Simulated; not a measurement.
# How long does CCSD(T) take for C5H3BrFN?

C5H3BrFN (SMILES Fc1ncccc1Br) has 11 atoms, and is taken here as neutral and with spin multiplicity 1. A run at the CCSD(T)/def2-SVP level (145 basis functions) took 45 s, on 4 threads of an Arm Neoverse V1. Every run below took under a minute.

Neighbour distances include: C–Br 1.87 Å, C–F 1.32 Å, C–N 1.31 to 1.33 Å, C–C 1.39 to 1.40 Å. Single points, computed with an electronic-structure code. Each one ran with 4 threads of an Arm Neoverse V1.

| Method | Basis | Energy (hartree) | Correlation energy (hartree) | Wall time | Notes |
| --- | --- | --- | --- | --- | --- |
| MP2 | def2-TZVPP (307 functions) | −2919.00446 | −1.49128 | 11 s | 16 frozen orbitals |
| CCSD(T) | def2-SVP (145 functions) | −2918.07951 | −1.28122 | 45 s | 16 frozen orbitals |

No cost ratio is given, since the runs differ in settings.

Another geometry was used too. Neighbour distances include: C–Br 1.89 Å, C–F 1.33 Å, C–N 1.31 to 1.32 Å, C–C 1.38 to 1.40 Å. Single point, computed with an electronic-structure code. Settings: def2-SVP (145 functions); no search from other starts. r²SCAN-D4 took 2.3 s on 4 threads of an Arm Neoverse V1. Result: energy −2920.32553 hartree.

The CCSD(T)/def2-SVP run was launched with `dft run input.yaml --threads 4 --pin off --max-ram 7830MiB --events-out events.jsonl --progress --plain --runs-dir runs`.

Each time is the wall time of a single run on a shared host, where other jobs can slow it. The program was a development build of December 2026, and later builds may differ in speed. Unless noted, its times include a search for a lower state from other starts. Results belong to these settings; their convergence is not shown here.
